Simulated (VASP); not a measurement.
Mg7ZnS8: results and run times by method

The system is a periodic cell of composition Mg7ZnS8. A run at the r²SCAN level (16 atoms, 2×2×2 shifted k mesh) took 18 min in VASP, with 1 MPI rank on an Intel Xeon 6975P-C (Granite Rapids).

Cell: 16 atoms, space group P1, edges of 7.942 Å, angles of 60°, 22.14 Å³ per atom. Single points with forces and stress, computed with VASP 6.6.1. Settings: plane waves to 520 eV with PAW (Mg, S, Zn); a 2×2×2 shifted k mesh; no spin polarisation. Each one ran with 1 MPI rank on an Intel Xeon 6975P-C (Granite Rapids).

Method  Gap (eV)  Pressure (GPa)  Largest force (eV/Å)  Wall time
PBEsol  3.52      0.0             0.771                 6.4 min
r²SCAN  4.19      0.3             0.720                 18 min

No ratio is drawn from the two times, because of possibly different loads on the hosts. From PBEsol to r²SCAN the gap goes from 3.52 to 4.19 eV. The forces show that the atoms are well away from equilibrium. The time of r²SCAN includes a first step with PBE, which took 6.0 min. A busy host probably lengthened the runs of PBEsol and r²SCAN.

Each step of the r²SCAN run was launched with:
    mpirun -np 1 vasp_std > vasp.out

Each time is the wall time of a single run on a host shared with other jobs, which makes it rough. Gaps are read on the k mesh, which can miss the band edges. Results belong to these settings; their convergence is not shown here.
